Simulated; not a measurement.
Timings for AlBSiAsH2: HF and r²SCAN

AlBSiAsH2 has 6 atoms, and is taken here with a charge of −1 and with spin multiplicity 1. A run at the r²SCAN-D4/def2-SVPD level (122 basis functions) needed 3.0 s, on 2 threads of an Arm Neoverse V1.

Neighbour distances include: Si–As 2.42 Å, Al–As 2.71 Å, B–As 1.87 Å, Al–Si 2.45 Å. No bond of normal length joins AlBSiAsH and H, which come within 2.34 Å. Single points, run with an electronic-structure code. Hardware for each run: 2 threads of an Arm Neoverse V1.

Method     Basis                      Energy (hartree)  Wall time  Notes
r²SCAN-D4  def2-SVPD (122 functions)  −2793.15402       3.0 s      no search from other starts
HF         STO-3G (43 functions)      −2758.89628       0.26 s

No ratio is drawn from the two times, since the runs differ in settings.

The r²SCAN-D4/def2-SVPD run was launched with:
    dft run input.yaml --threads 2 --pin off --max-ram 4350MiB --events-out events.jsonl --progress --plain --runs-dir runs

Times are wall-clock times, each measured once on a host shared with other jobs, which makes it rough. The program was a development build of December 2026, and later builds may differ in speed. Unless noted, its times include a search for a lower state from other starts. The results hold for the settings shown, and need not be converged.
